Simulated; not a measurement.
# The cost of calculations on C3H6STe

C3H6STe (SMILES CC(=S)C[TeH]) has 11 atoms, and is taken here as neutral and with spin multiplicity 1. A run at the CCSD(T)/def2-TZVPP level (269 basis functions) finished in 6.9 min, on 4 threads of an Arm Neoverse V1. Every run below took under ten minutes.

Neighbour distances include: C–Te 2.17 Å, C–S 1.62 Å, C–C 1.48 to 1.49 Å, Te–H 1.66 Å. Single points, run with an electronic-structure code. Settings: core potential. Each run used 4 threads of an Arm Neoverse V1.

| Method | Basis | Energy (hartree) | Correlation energy (hartree) | HOMO–LUMO gap (eV) | Dipole (D) | Wall time | Notes |
| --- | --- | --- | --- | --- | --- | --- | --- |
| BLYP-D4 | def2-TZVPP (269 functions) | −784.08765 | – | 1.99 | – | 3.0 s |  |
| revPBE-D4 | def2-TZVPP (269 functions) | −784.15105 | – | 2.01 | – | 3.0 s |  |
| B97M-V | def2-TZVPP (269 functions) | −784.07346 | – | 2.48 | – | 15 s |  |
| r²SCAN-D4 | def2-TZVPP (269 functions) | −784.18609 | – | 2.31 | 2.84 | 7.5 s | also forces |
| BHLYP-D4 | def2-TZVPP (269 functions) | −784.05278 | – | 6.02 | – | 7.0 s |  |
| HSE06-D4 | def2-TZVPP (269 functions) | −783.89726 | – | 3.25 | – | 4.9 s |  |
| PBE0-D4 | def2-TZVPP (269 functions) | −783.91401 | – | 4.02 | – | 4.7 s |  |
| PBE-QIDH | def2-TZVPP (269 functions) | −783.63780 | – | – | – | 10 s | 12 frozen orbitals |
| MP2 | def2-SVPD (170 functions) | −782.09671 | −0.70933 | – | – | 7.5 s | 12 frozen orbitals; also forces |
| RPA@PBE | def2-TZVPP (269 functions) | −783.32714 | −1.73050 | – | – | 9.5 s | 12 frozen orbitals |
| CCSD(T) | def2-TZVPP (269 functions) | −782.86650 | −1.21129 | – | – | 6.9 min | 12 frozen orbitals |

At the same numerical settings on the same kind of machine, PBE-QIDH/def2-TZVPP took about 3.3 times as long as BLYP-D4/def2-TZVPP, RPA@PBE/def2-TZVPP about 3.2 times and CCSD(T)/def2-TZVPP about 140 times. No ratio to BLYP-D4/def2-TZVPP is drawn for r²SCAN-D4/def2-TZVPP or MP2/def2-SVPD, since the runs differ in settings.

The CCSD(T)/def2-TZVPP run was launched with `dft run in.yaml --threads 4 --pin off --events-out ev --progress --plain --max-ram 10444MiB`.

Each time is the wall time of a single run on a host shared with other jobs, which makes it rough. The times of the program are those of a development build of December 2026. Unless noted, its times include a search for a lower state from other starts. The results hold for the settings shown, and need not be converged.
